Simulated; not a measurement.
Timings for InBGeH3Cl: HF and r²SCAN

InBGeH3Cl has 7 atoms, and is taken here as neutral and with spin multiplicity 1. A run at the r²SCAN-D4/def2-SVP level (105 basis functions) needed 2.7 s, on 2 threads of an Arm Neoverse V1. Every run below took under ten seconds.

Neighbour distances include: In–Cl 2.68 Å, Ge–Cl 2.41 Å, B–Ge 2.05 Å, B–Cl 1.97 Å. No bond of normal length joins InBGeH2Cl and H, which come within 1.96 Å. Single points, run with an electronic-structure code. Each one ran with 2 threads of an Arm Neoverse V1.

Method     Basis                     Energy (hartree)  Wall time  Notes
r²SCAN-D4  def2-SVP (105 functions)  −2753.59669       2.7 s      no search from other starts; core potential
HF         STO-3G (62 functions)     −8215.26434       0.64 s

No ratio is drawn from the two times, since the runs differ in settings.

The r²SCAN-D4/def2-SVP run was launched with:
    dft run input.yaml --threads 2 --pin off --max-ram 4350MiB --events-out events.jsonl --progress --plain --runs-dir runs

Each time is the wall time of a single run on a shared host, where other jobs can slow it. The times of the program are those of a development build of December 2026. Unless noted, its times include a search for a lower state from other starts. The results hold for the settings shown, and need not be converged.
